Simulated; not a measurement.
What PBE and CCSD(T) cost for ZnSiH3F

ZnSiH3F has 6 atoms, and is taken here as neutral and with spin multiplicity 1. A run at the CCSD(T)/def2-TZVPP level (179 basis functions) took 48 s, on 2 threads of an Arm Neoverse V2.

Neighbour distances: Zn–Si 2.43 Å, Zn–H 1.57 Å, Si–H 1.53 Å, F–H 0.93 Å. No bond of normal length joins HF and ZnSiH2, which come within 2.32 Å. Single points, run with an electronic-structure code. Settings: def2-TZVPP (179 functions). Each one ran with 2 threads of an Arm Neoverse V2.

Method     Energy (hartree)  Correlation energy (hartree)  HOMO–LUMO gap (eV)  Wall time  Notes
PBE-D4     −2169.99790       –                             –                   1.6 s
r²SCAN-D4  −2170.41900       –                             –                   3.4 s
B3LYP-D4   −2170.59098       –                             –                   2.2 s
PBE0-D4    −2170.03939       –                             3.25                2.5 s
ωB97M-V    −2170.35652       –                             –                   9.0 s
CCSD(T)    −2168.78284       −0.89824                      –                   48 s       15 frozen orbitals

On like hardware and at like settings, r²SCAN-D4 took about 2.1 times as long as PBE-D4, ωB97M-V about 5.6 times and CCSD(T) about 30 times.

The CCSD(T) run was launched with:
    dft run in.yaml --threads 2 --pin off --events-out ev --progress --plain --max-ram 4352MiB

Each time is the wall time of a single run on a shared host, where other jobs can slow it. The program was a development build of December 2026, and later builds may differ in speed. Unless noted, its times include a search for a lower state from other starts. The results hold for the settings shown, and need not be converged.
